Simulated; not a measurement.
# How long does PBE0 take for SiCl3F?

SiCl3F has 5 atoms, and is taken here with a charge of −1 and with spin multiplicity 2. A run at the PBE0-D4/def2-TZVPD level (221 basis functions) needed 9.0 s, on 4 threads of an Arm Neoverse V2, building on an earlier run. Every run below took under a minute.

Neighbour distances: Si–Cl 2.04 Å, Si–F 1.62 Å. Single points, run with an electronic-structure code. Settings: def2-TZVPD (221 functions); unrestricted; no search from other starts; started from an earlier run. Each run used 4 threads of an Arm Neoverse V2.

| Method | Energy (hartree) | Wall time |
| --- | --- | --- |
| PBE-D4 | −1769.46365 | 4.2 s |
| r²SCAN-D4 | −1770.09990 | 12 s |
| PBE0-D4 | −1769.59037 | 9.0 s |

No ratio to PBE-D4 is drawn for r²SCAN-D4 or PBE0-D4, because of a start from an earlier run. The highest filled level lies above zero in at least one run, where the extra charge is then held only by the finite basis.

The PBE0-D4 run was launched with `dft run in.yaml --threads 4 --pin off --events-out ev --progress --plain --max-ram 3916MiB`.

Times are wall-clock times, each measured once on a host shared with other jobs, which makes it rough. The times of the program are those of a development build of December 2026. Results belong to these settings; their convergence is not shown here.
